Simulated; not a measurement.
# The cost of calculations on C5H6BCl2F

C5H6BCl2F (SMILES C=CC(C=CF)B(Cl)Cl) has 15 atoms, and is taken here as neutral and with spin multiplicity 1. A run at the r²SCAN-D4/def2-SVP level (164 basis functions) finished in 1.4 s, on 4 threads of an Intel Xeon Platinum 8488C (Sapphire Rapids). Every run below took under ten seconds.

Neighbour distances include: B–Cl 1.71 Å, C–F 1.34 Å, C–C 1.32 to 1.51 Å, B–C 1.61 Å. Single points, computed with an electronic-structure code. Hardware for each run: 4 threads of an Intel Xeon Platinum 8488C (Sapphire Rapids).
- r²SCAN-D4 (def2-SVP, 164 functions; no search from other starts): 1.4 s; energy −1238.51277 hartree
- HF (STO-3G, 59 functions): 0.26 s; energy −1222.09667 hartree

No cost ratio is given, since the runs differ in settings.

The r²SCAN-D4/def2-SVP run was launched with `dft run input.yaml --threads 4 --pin off --max-ram 7830MiB --events-out events.jsonl --progress --plain --runs-dir runs`.

Times are wall-clock times, each measured once on a shared host, where other jobs can slow it. The program was a development build of December 2026, and later builds may differ in speed. Unless noted, its times include a search for a lower state from other starts. The results hold for the settings shown, and need not be converged.
